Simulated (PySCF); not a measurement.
# Timings for C5H7O2: OPBE and PBE0

C5H7O2 (SMILES C=CC(C#[O+])OC) has 14 atoms, and is taken here with a charge of +1 and with spin multiplicity 1. A TDDFT calculation at the PBE0/def2-SVPD level (202 basis functions) needed 45 s in PySCF, on 1 thread of an Arm Neoverse N1. Every run below took under a minute.

Neighbour distances: C–O 1.12 to 1.42 Å, C–C 1.32 to 1.54 Å, C–H 1.08 to 1.10 Å. TDDFT calculations with polarisability, run with PySCF 2.14.0 (with in-house routines). Settings: density fitting. Each run used 1 thread of an Arm Neoverse N1.
- OPBE (pcSseg-1, 154 functions; 6 singlets; also fields on a grid): 48 s; lowest singlet excitation 3.67 eV, HOMO–LUMO gap 3.45 eV
- PBE0 (def2-SVPD, 202 functions; 6 singlets and 2 triplets): 45 s; lowest singlet excitation 4.19 eV, HOMO–LUMO gap 5.52 eV

No cost ratio is given, since the runs differ in settings.

Each time is the wall time of a single run on a shared host, where other jobs can slow it. Results belong to these settings; their convergence is not shown here.
